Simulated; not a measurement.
# The cost of calculations on GeP2H2

GeP2H2 has 5 atoms, and is taken here with a charge of −1 and with spin multiplicity 2. A run at the CCSD(T)/def2-SVPD level (102 basis functions) needed 7.2 s, on 2 threads of an Intel Xeon 6975P-C (Granite Rapids).

Neighbour distances: Ge–P 2.42 Å, P–P 2.23 Å, P–H 1.44 Å. Single points, run with an electronic-structure code. Settings: unrestricted. Hardware for each run: 2 threads of an Intel Xeon 6975P-C (Granite Rapids).
- PBE0 (def2-TZVPD, 158 functions; also forces): 4.2 s; energy −2760.46523 hartree
- MP2 (def2-TZVPPD, 184 functions; 19 frozen orbitals): 4.8 s; energy −2758.60175 hartree, correlation energy −0.54608 hartree
- CCSD(T) (def2-SVPD, 102 functions; 19 frozen orbitals): 7.2 s; energy −2758.07974 hartree, correlation energy −0.52133 hartree

No ratio to PBE0/def2-TZVPD is drawn for MP2/def2-TZVPPD or CCSD(T)/def2-SVPD, since the runs differ in settings. The highest filled level lies above zero in at least one run, where the extra charge is then held only by the finite basis.

Another geometry was used too. Neighbour distances: Ge–P 2.32 Å, P–P 2.15 Å, P–H 1.40 Å. Single point, computed with an electronic-structure code. Settings: def2-SVPD (102 functions); unrestricted; no search from other starts. r²SCAN-D4 took 2.0 s on 2 threads of an Intel Xeon 6975P-C (Granite Rapids). Result: energy −2760.42799 hartree.

The highest filled level lies above zero in at least one run, where the extra charge is then held only by the finite basis.

The CCSD(T)/def2-SVPD run was launched with `dft run input.yaml --threads 2 --pin off --max-ram 4350MiB --events-out events.jsonl --progress --plain --runs-dir runs`.

Each time is the wall time of a single run on a shared host, where other jobs can slow it. The program was a development build of December 2026, and later builds may differ in speed. Unless noted, its times include a search for a lower state from other starts. Results belong to these settings; their convergence is not shown here.
